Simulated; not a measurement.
# CGa: results and run times by method

CGa has 2 atoms, and is taken here with a charge of +1 and with spin multiplicity 1. A run at the full CI/cc-pVDZ level (41 basis functions) needed 15 s, on 1 thread of an Arm Neoverse V2. Every run below took under a minute.

No bond of normal length joins C and Ga, which come within 5.54 Å. The geometry need not be a minimum. Single points, computed with an electronic-structure code. Each one ran with 1 thread of an Arm Neoverse V2.

| Method | Basis | Energy (hartree) | Correlation energy (hartree) | HOMO–LUMO gap (eV) | Wall time | Notes |
| --- | --- | --- | --- | --- | --- | --- |
| PBE | cc-pVDZ (41 functions) | −1962.04174 | – | – | 11 s | unrestricted |
| r²SCAN | cc-pVDZ (41 functions) | −1962.33883 | – | – | 44 s | unrestricted; also forces |
| HF | cc-pVDZ (41 functions) | −1960.58774 | – | 6.98 | 0.81 s |  |
| B3LYP | cc-pVDZ (41 functions) | −1962.44848 | – | – | 7.5 s | unrestricted |
| PBE0 | cc-pVDZ (41 functions) | −1962.03131 | – | – | 0.93 s |  |
| ωB97M-V | cc-pVDZ (41 functions) | −1962.27325 | – | – | 27 s | unrestricted; also forces |
| B2PLYP | cc-pVDZ (41 functions) | −1961.94776 | – | – | 11 s | 15 frozen orbitals; unrestricted |
| MP2 | def2-SVPD (58 functions) | −1960.61054 | −0.21689 | – | 8.0 s | 10 frozen orbitals; unrestricted |
| RPA@PBE | cc-pVDZ (41 functions) | −1960.83484 | −0.21680 | – | 21 s | 15 frozen orbitals; unrestricted |
| MRCISD+Q(2,2) | cc-pVDZ (41 functions) | −1960.73460 | – | – | 4.1 s | frozen core |
| SC-NEVPT2(2,2) | cc-pVDZ (41 functions) | −1960.69881 | – | – | 3.8 s | frozen core |
| CCSD(T) | cc-pVDZ (41 functions) | −1960.72872 | −0.14098 | – | 2.0 s | 15 frozen orbitals; also forces |
| CCSD(T) | def2-mTZVP (55 functions) | −1960.76690 | −0.14261 | – | 4.1 s | 15 frozen orbitals; also forces |
| BCCD(T) | cc-pVDZ (41 functions) | −1960.72870 | −0.14096 | – | 1.4 s | 15 frozen orbitals |
| CCSDT | aug-cc-pVDZ (59 functions) | −1960.73645 | −0.14549 | – | 9.5 s | 15 frozen orbitals; unrestricted; no search from other starts |
| CCSDT(Q) | cc-pVDZ (41 functions) | −1960.73085 | −0.14311 | – | 2.7 s | 15 frozen orbitals |
| CCSDTQ | cc-pVDZ (41 functions) | −1960.73274 | −0.14500 | – | 19 s | 15 frozen orbitals |
| full CI | cc-pVDZ (41 functions) | −1960.73274 | – | – | 15 s | 15 frozen orbitals |

On like hardware and at like settings, BCCD(T)/cc-pVDZ took about 0.35 times as long as MRCISD+Q(2,2)/cc-pVDZ, CCSDTQ/cc-pVDZ about 4.5 times and full CI/cc-pVDZ about 3.6 times. A ratio under one can come from fewer iterations or a quieter host. No ratio to MRCISD+Q(2,2)/cc-pVDZ is drawn for CCSD(T)/cc-pVDZ, CCSD(T)/def2-mTZVP or CCSDT/aug-cc-pVDZ, since the runs differ in settings. ⟨S²⟩ of the unrestricted determinant reaches 1.02, against 0.00 for a pure spin state. CCSDTQ/cc-pVDZ lies 4.02 millihartree below CCSD(T)/cc-pVDZ.

The full CI/cc-pVDZ run was launched with `dft run in.yaml --threads 1 --pin off --events-out ev --progress --plain --max-ram 2393MiB`.

Each time is the wall time of a single run on a shared host, where other jobs can slow it. The program was a development build of December 2026, and later builds may differ in speed. Unless noted, its times include a search for a lower state from other starts. The results hold for the settings shown, and need not be converged.
